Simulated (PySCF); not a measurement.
# The cost of calculations on C7H6BF2O2

C7H6BF2O2 (SMILES O[B-]1(F)OCc2cccc(F)c21) has 18 atoms, and is taken here with a charge of −1 and with spin multiplicity 1. A run at the ωB97X-D3(BJ)/ma-def2-SVP level (246 basis functions) finished in 28 s in PySCF, on 1 thread of an Arm Neoverse V1. Every run below took under a minute.

Neighbour distances include: C–F 1.35 Å, B–F 1.44 Å, C–O 1.38 Å, B–O 1.44 to 1.49 Å. Single points, computed with PySCF 2.14.0 (with in-house routines). Settings: ma-def2-SVP (246 functions); density fitting. Each one ran with 1 thread of an Arm Neoverse V1.

| Method | Energy (hartree) | HOMO–LUMO gap (eV) | Wall time |
| --- | --- | --- | --- |
| LDA | −640.06870 | 3.64 | 46 s |
| ωB97X-D3(BJ) | −645.28009 | 9.21 | 28 s |

With matching settings and hardware, ωB97X-D3(BJ) took about 0.61 times as long as LDA. A ratio under one can come from fewer iterations or a quieter host.

Each time is the wall time of a single run on a shared host, where other jobs can slow it. Results belong to these settings; their convergence is not shown here.
